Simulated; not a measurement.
# How long does HSE06 take for Si24C4H16?

The system is a slab of composition Si24C4H16. A run at the HSE06 level (44 atoms, 3×3×1 k mesh) took 6.0 min, on 8 threads of an Arm Neoverse V1.

Cell: 44 atoms, edges of 7.681, 7.681 and 22.809 Å, angles of 90°. Single points with forces, run with an electronic-structure code. Settings: a 3×3×1 k mesh; no spin polarisation. Each run used 8 threads of an Arm Neoverse V1.
- LDA (plane waves to 420 eV with PAW): 17 s; gap 1.23 eV, largest force 0.649 eV/Å
- PBE-D3(BJ) (plane waves to 420 eV with PAW): 16 s; gap 1.33 eV, largest force 0.221 eV/Å
- r²SCAN (plane waves to 500 eV with PAW): 35 s; gap 1.56 eV, largest force 0.319 eV/Å
- HSE06 (plane waves to 420 eV with PAW): 6.0 min; gap 1.97 eV, largest force 0.336 eV/Å

On like hardware and at like settings, HSE06 took about 22 times as long as PBE-D3(BJ). No ratio to PBE-D3(BJ) is drawn for r²SCAN, since the runs differ in settings. The gap is 0.64 eV wider with HSE06 than with PBE-D3(BJ).

The HSE06 run was launched with `dft run input.yaml --threads 8 --pin off --max-ram 12288MiB --backend cpu --events-out ev --progress --plain --runs-dir out`.

Times are wall-clock times, each measured once on a host shared with other jobs, which makes it rough. The times of the program are those of a development build of December 2026. Gaps lie between the cell's highest filled and lowest empty level on the k mesh. The results hold for the settings shown, and need not be converged.
